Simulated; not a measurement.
# Timings for Ti6CuSi16: LDA, r²SCAN and more

The system is a supercell of composition Ti6CuSi16. A run at the r²SCAN level (23 atoms, 5×3×3 k mesh) needed 70 s, on 8 threads of an Arm Neoverse V1. Every run below took under five minutes.

Cell: 23 atoms, edges of 5.950, 9.814 and 9.568 Å, angles of 75.7°, 53.1° and 51.2°, 14.80 Å³ per atom. Single points with forces, computed with an electronic-structure code. Settings: a 5×3×3 k mesh; no spin polarisation. Each one ran with 8 threads of an Arm Neoverse V1.

| Method | Basis | Gap (eV) | Largest force (eV/Å) | Wall time |
| --- | --- | --- | --- | --- |
| LDA | PAW (an earlier set), 420 eV | none | 0.168 | 25 s |
| PBEsol | PAW (an earlier set), 420 eV | none | 0.073 | 26 s |
| r²SCAN | PAW (an earlier set), 500 eV | none | 0.103 | 70 s |

No ratio to LDA is drawn for r²SCAN, since the runs differ in settings.

The r²SCAN run was launched with `dft run input.yaml --threads 8 --pin off --max-ram 19783MiB --backend cpu --events-out ev --progress --plain --runs-dir out`.

Each time is the wall time of a single run on a host shared with other jobs, which makes it rough. The times of the program are those of a development build of December 2026. Results belong to these settings; their convergence is not shown here.
